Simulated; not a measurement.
# What PBE and RPA@PBE cost for Ti2S3

Ti2S3 has 5 atoms, and is taken here as neutral and with spin multiplicity 1. A run at the RPA@PBE/def2-TZVP level (201 basis functions) took 15 s, on 4 threads of an Intel Xeon at 2.5 GHz, building on an earlier run. Every run below took under a minute.

Neighbour distances: Ti–Ti 2.21 Å, Ti–S 2.29 to 2.46 Å, S–S 2.15 Å. Single points, run with an electronic-structure code. Settings: def2-TZVP (201 functions); no search from other starts; started from an earlier run. Hardware for each run: 4 threads of an Intel Xeon at 2.5 GHz.

| Method | Energy (hartree) | Correlation energy (hartree) | HOMO–LUMO gap (eV) | Dipole (D) | Wall time | Notes |
| --- | --- | --- | --- | --- | --- | --- |
| BLYP-D4 | −2893.76457 | – | 0.66 | – | 8.5 s |  |
| PBE-D4 | −2892.76140 | – | 0.65 | 2.70 | 10 s | also forces |
| r²SCAN-D4 | −2893.54008 | – | 0.91 | – | 16 s |  |
| B3LYP-D4 | −2893.74364 | – | 2.17 | – | 15 s |  |
| CAM-B3LYP-D4 | −2893.71712 | – | 4.74 | – | 29 s |  |
| PBE0-D4 | −2892.84231 | – | 2.55 | – | 14 s |  |
| RPA@PBE | −2891.33129 | −2.03010 | – | – | 15 s | 25 frozen orbitals |

No ratio to PBE-D4 is drawn for the higher levels, since the runs differ in settings.

The RPA@PBE run was launched with `dft run in.yaml --threads 4 --pin off --events-out ev --progress --plain --max-ram 4787MiB`.

Each time is the wall time of a single run on a shared host, where other jobs can slow it. The program was a development build of December 2026, and later builds may differ in speed. The results hold for the settings shown, and need not be converged.
